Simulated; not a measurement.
# Timings for C4H9F3Ge: PBE, CCSD(T) and more

C4H9F3Ge has 17 atoms, and is taken here as neutral and with spin multiplicity 1. A run at the CCSD(T)/def2-SVP level (175 basis functions) took 2.6 min, on 4 threads of an Intel Xeon at 2.5 GHz, building on an earlier run. Every run below took under five minutes.

Neighbour distances: Ge–C 1.95 to 2.00 Å, C–F 1.35 Å, C–H 1.10 Å. Single points, computed with an electronic-structure code. Settings: no search from other starts; started from an earlier run. Each run used 4 threads of an Intel Xeon at 2.5 GHz.

| Method | Basis | Energy (hartree) | Correlation energy (hartree) | HOMO–LUMO gap (eV) | Dipole (D) | Wall time | Notes |
| --- | --- | --- | --- | --- | --- | --- | --- |
| PBE-D4 | def2-TZVP (319 functions) | −2533.79873 | – | 7.03 | 2.64 | 9.6 s | also forces |
| r²SCAN-D4 | def2-TZVP (319 functions) | −2534.38164 | – | 8.08 | – | 12 s |  |
| LC-ωPBE | def2-TZVP (319 functions) | −2534.07803 | – | 14.01 | – | 11 s |  |
| PBE0-D4 | def2-TZVP (319 functions) | −2533.87603 | – | 9.26 | – | 15 s |  |
| ωB97X-V | def2-TZVP (319 functions) | −2534.27423 | – | 13.42 | – | 29 s |  |
| MP2 | def2-TZVP (319 functions) | −2532.28819 | −1.67375 | – | – | 18 s | 16 frozen orbitals |
| RPA@PBE | def2-TZVP (319 functions) | −2533.11968 | −2.61272 | – | – | 21 s | 16 frozen orbitals |
| CCSD(T) | def2-SVP (175 functions) | −2531.23923 | −1.43718 | – | – | 2.6 min | 16 frozen orbitals |

No ratio to PBE-D4/def2-TZVP is drawn for the higher levels, since the runs differ in settings.

The CCSD(T)/def2-SVP run was launched with `dft run in.yaml --threads 4 --pin off --events-out ev --progress --plain --max-ram 4787MiB`.

Times are wall-clock times, each measured once on a host shared with other jobs, which makes it rough. The times of the program are those of a development build of December 2026. Results belong to these settings; their convergence is not shown here.
